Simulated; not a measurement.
# C4H9GaO: results and run times by method

C4H9GaO (SMILES C=C[CH2][GaH][CH2]O) has 15 atoms, and is taken here as neutral and with spin multiplicity 1. A run at the CCSD(T)/def2-SVP level (147 basis functions) finished in 3.3 min, on 2 threads of an AMD EPYC (Zen 3). Every run below took under five minutes.

Neighbour distances include: Ga–C 2.01 Å, C–O 1.42 Å, C–C 1.35 to 1.49 Å, Ga–H 1.57 Å. Single points, computed with an electronic-structure code. Each run used 2 threads of an AMD EPYC (Zen 3).

| Method | Basis | Energy (hartree) | Correlation energy (hartree) | Wall time | Notes |
| --- | --- | --- | --- | --- | --- |
| MP2 | def2-TZVPP (329 functions) | −2156.00913 | −1.15506 | 58 s | 14 frozen orbitals |
| CCSD(T) | def2-SVP (147 functions) | −2155.38245 | −1.04239 | 3.3 min | 14 frozen orbitals |

No cost ratio is given, since the runs differ in settings.

The CCSD(T)/def2-SVP run was launched with `dft run input.yaml --threads 2 --pin off --max-ram 5220MiB --events-out events.jsonl --progress --plain --runs-dir runs`.

Times are wall-clock times, each measured once on a host shared with other jobs, which makes it rough. The times of the program are those of a development build of December 2026. Unless noted, its times include a search for a lower state from other starts. The results hold for the settings shown, and need not be converged.
